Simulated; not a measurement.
# What PBE and PBE0 cost for ZnH2SCl5

ZnH2SCl5 has 9 atoms, and is taken here with a charge of −3 and with spin multiplicity 3, which need not be its ground state. A run at the PBE0-D4/def2-SVP level (149 basis functions) needed 20 s, on 4 threads of an Intel Xeon at 2.7 GHz.

Neighbour distances: Zn–Cl 2.44 to 2.65 Å, S–H 1.41 Å. No bond of normal length joins ZnCl5 and H2S, which come within 2.18 Å. Single points, run with an electronic-structure code. Settings: def2-SVP (149 functions); unrestricted; no search from other starts. Each one ran with 4 threads of an Intel Xeon at 2.7 GHz.

| Method | Energy (hartree) | Wall time | Notes |
| --- | --- | --- | --- |
| PBE-D4 | −4477.15409 | 16 s | started from an earlier run |
| r²SCAN-D4 | −4478.37643 | 37 s | started from an earlier run |
| PBE0-D4 | −4477.39901 | 20 s |  |

No ratio to PBE-D4 is drawn for r²SCAN-D4 or PBE0-D4, because of different settings or a start from an earlier run. The highest filled level lies above zero in at least one run, where the extra charge is then held only by the finite basis.

The PBE0-D4 run was launched with `dft run in.yaml --threads 4 --pin off --events-out ev --progress --plain --max-ram 4787MiB`.

Each time is the wall time of a single run on a host shared with other jobs, which makes it rough. The program was a development build of December 2026, and later builds may differ in speed. Results belong to these settings; their convergence is not shown here.
